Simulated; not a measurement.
# What PBE and RPA@PBE cost for C10H24NO3Ta

C10H24NO3Ta has 39 atoms, and is taken here as neutral and with spin multiplicity 1. A run at the RPA@PBE/def2-TZVP level (618 basis functions) needed 7.0 s, on one NVIDIA H100 GPU and 2 threads of an AMD EPYC 7R13 (Zen 3), building on an earlier run. Every run below took under ten seconds.

Neighbour distances include: Ta–O 1.92 to 1.93 Å, Ta–N 1.79 Å, C–O 1.41 to 1.42 Å, C–N 1.42 Å. Single points, run with an electronic-structure code. Settings: def2-TZVP (618 functions); no search from other starts; core potential; started from an earlier run. Each one ran with one NVIDIA H100 GPU and 2 threads of an AMD EPYC 7R13 (Zen 3).

| Method | Energy (hartree) | Correlation energy (hartree) | HOMO–LUMO gap (eV) | Dipole (D) | Wall time | Notes |
| --- | --- | --- | --- | --- | --- | --- |
| LDA | −727.54753 | – | 4.43 | – | 2.6 s | density fitting |
| PBE-D4 | −732.64515 | – | 4.52 | 0.62 | 4.1 s | density fitting; also forces |
| r²SCAN-D4 | −733.09422 | – | 4.95 | – | 3.7 s | density fitting |
| PBE0-D4 | −732.65612 | – | 6.70 | – | 3.5 s | density fitting |
| ωB97X-V | −733.20710 | – | 10.98 | – | 5.5 s | density fitting |
| PBE-QIDH | −732.41005 | – | – | – | 9.5 s | 14 frozen orbitals; density fitting; also forces |
| MP2 | −731.51920 | −2.98795 | – | – | 5.5 s | 14 frozen orbitals |
| RPA@PBE | −733.07852 | −4.73482 | – | – | 7.0 s | 14 frozen orbitals |

No ratio to PBE-D4 is drawn for the higher levels, because of different settings or a start from an earlier run.

The RPA@PBE run was launched with `dft run in.yaml --threads 2 --pin off --events-out ev --progress --plain --max-ram 20480MiB --backend cuda --devices 0, --max-vram 18GiB`.

Each time is the wall time of a single run on a shared host, where other jobs can slow it. Other jobs may have used the GPU too. The program was a development build of December 2026, and later builds may differ in speed. Results belong to these settings; their convergence is not shown here.
